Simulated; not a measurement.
# What PBE and CCSD(T) cost for Ba2Se

Ba2Se has 3 atoms, and is taken here as neutral and with spin multiplicity 1. A run at the CCSD(T)/def2-TZVPP level (128 basis functions) finished in 16 s, on 4 threads of an Arm Neoverse V1, building on an earlier run. Every run below took under a minute.

Neighbour distances: Ba–Ba 4.02 Å, Ba–Se 2.89 Å. Single points, run with an electronic-structure code. Settings: no search from other starts; core potential; started from an earlier run. Each run used 4 threads of an Arm Neoverse V1.

| Method | Basis | Energy (hartree) | Correlation energy (hartree) | HOMO–LUMO gap (eV) | Dipole (D) | Wall time | Notes |
| --- | --- | --- | --- | --- | --- | --- | --- |
| PBE-D4 | def2-TZVP (128 functions) | −2452.29800 | – | 0.85 | – | 1.9 s |  |
| revPBE-D4 | def2-TZVP (128 functions) | −2452.51130 | – | 0.85 | – | 1.6 s |  |
| r²SCAN-D4 | def2-TZVP (128 functions) | −2452.61981 | – | 0.94 | – | 3.3 s |  |
| B3LYP-D4 | def2-TZVP (128 functions) | −2452.67527 | – | 1.39 | 4.24 | 2.6 s | also forces |
| BHLYP-D4 | def2-TZVP (128 functions) | −2452.44953 | – | 2.23 | – | 2.2 s |  |
| LC-ωPBE | def2-TZVP (128 functions) | −2452.30526 | – | 3.85 | – | 1.9 s |  |
| MP2 | def2-TZVP (128 functions) | −2450.76407 | −0.60444 | – | – | 1.3 s | 9 frozen orbitals |
| RPA@PBE | def2-TZVP (128 functions) | −2451.06722 | −0.94516 | – | – | 3.2 s | 9 frozen orbitals |
| CCSD(T) | def2-TZVPP (128 functions) | −2450.81593 | −0.65631 | – | – | 16 s | 9 frozen orbitals |

No ratio to PBE-D4/def2-TZVP is drawn for the higher levels, because of different settings or a start from an earlier run.

The CCSD(T)/def2-TZVPP run was launched with `dft run in.yaml --threads 4 --pin off --events-out ev --progress --plain --max-ram 3916MiB`.

Each time is the wall time of a single run on a host shared with other jobs, which makes it rough. The program was a development build of December 2026, and later builds may differ in speed. The results hold for the settings shown, and need not be converged.
